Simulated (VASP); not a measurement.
# How long does r²SCAN take for CrAl2O4?

The system is a crystal of composition CrAl2O4. A run at the r²SCAN level (14 atoms, 7×7×7 k mesh) finished in 14 min in VASP, with 1 MPI rank on an AMD EPYC (Zen 5).

Cell: 14 atoms, space group Fd-3m, edges of 5.645 Å, angles of 60°, 9.09 Å³ per atom. Single point with forces and stress, run with VASP 6.6.1. Settings: plane waves to 660 eV with PAW (Al, Cr_pv, O); a 7×7×7 k mesh; no spin polarisation. r²SCAN took 14 min with 1 MPI rank on an AMD EPYC (Zen 5). Result: gap 0.48 eV, pressure 12.5 GPa, largest force 0.180 eV/Å.

The time of r²SCAN includes a first step with PBE, which took 3.2 min.

Another cell: 14 atoms, space group Fd-3m, edges of 5.710 Å, angles of 60°, 9.40 Å³ per atom. Single point with forces, stress and populations, computed with VASP 6.6.1. Settings: plane waves to 520 eV with PAW (Al, Cr_pv, O); a 5×5×5 k mesh; spin-polarised. PBE took 2.7 min with 1 MPI rank on an AMD EPYC 9R45 (Zen 5). Result: no gap, pressure 14.2 GPa, largest force 0.587 eV/Å.

The forces show that the atoms are well away from equilibrium.

Each step of the r²SCAN run was launched with `mpirun -np 1 vasp_std > vasp.out`.

Each time is the wall time of a single run on a shared host, where other jobs can slow it. Gaps are read on the k mesh, which can miss the band edges. Results belong to these settings; their convergence is not shown here.
